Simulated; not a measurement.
# Timings for SiN2H9F: PBE, CCSD(T) and more

SiN2H9F has 13 atoms, and is taken here as neutral and with spin multiplicity 1. A run at the CCSD(T)/def2-TZVPP level (261 basis functions) took 93 s, on 8 threads of an Arm Neoverse V1. Every run below took under five minutes.

Neighbour distances: Si–N 1.70 to 1.88 Å, Si–H 1.48 to 1.51 Å, N–H 1.01 to 1.09 Å. No bond of normal length joins SiN2H7, H, H and F, which come within 0.95 Å. The geometry comes from a search for a transition state. Single points, run with an electronic-structure code. Hardware for each run: 8 threads of an Arm Neoverse V1.

| Method | Basis | Energy (hartree) | Correlation energy (hartree) | HOMO–LUMO gap (eV) | Wall time | Notes |
| --- | --- | --- | --- | --- | --- | --- |
| BLYP-D4 | def2-TZVPP (261 functions) | −504.31461 | – | – | 1.1 s |  |
| PBE-D4 | def2-TZVPP (261 functions) | −503.97905 | – | – | 1.1 s |  |
| B97M-V | def2-TZVPP (261 functions) | −504.22582 | – | – | 4.7 s |  |
| r²SCAN-D4 | def2-TZVPP (261 functions) | −504.23066 | – | – | 2.3 s |  |
| HF | STO-3G (33 functions) | −496.17382 | – | – | 0.10 s |  |
| B3LYP-D4 | def2-TZVPP (261 functions) | −504.40517 | – | – | 1.4 s |  |
| PBE0-D4 | def2-TZVPP (261 functions) | −504.01332 | – | 7.43 | 1.5 s |  |
| ωB97M-V | def2-TZVPP (261 functions) | −504.24109 | – | – | 5.0 s |  |
| B2PLYP | def2-TZVPP (261 functions) | −504.08740 | – | – | 3.5 s | 8 frozen orbitals |
| MP2 | def2-QZVPP (511 functions) | −503.56529 | −0.96555 | – | 13 s | 8 frozen orbitals |
| RPA@PBE | def2-TZVPP (261 functions) | −503.98215 | −1.46110 | – | 3.2 s | 8 frozen orbitals |
| CCSD(T) | def2-TZVPP (261 functions) | −503.54452 | −0.96477 | – | 93 s | 8 frozen orbitals |

At the same numerical settings on the same kind of machine, B2PLYP/def2-TZVPP took about 3.2 times as long as PBE-D4/def2-TZVPP, RPA@PBE/def2-TZVPP about 2.9 times and CCSD(T)/def2-TZVPP about 85 times. No ratio to PBE-D4/def2-TZVPP is drawn for MP2/def2-QZVPP, since the runs differ in settings.

The CCSD(T)/def2-TZVPP run was launched with `dft run in.yaml --threads 8 --pin off --events-out ev --progress --plain --max-ram 19148MiB`.

Each time is the wall time of a single run on a host shared with other jobs, which makes it rough. The times of the program are those of a development build of December 2026. Unless noted, its times include a search for a lower state from other starts. The results hold for the settings shown, and need not be converged.
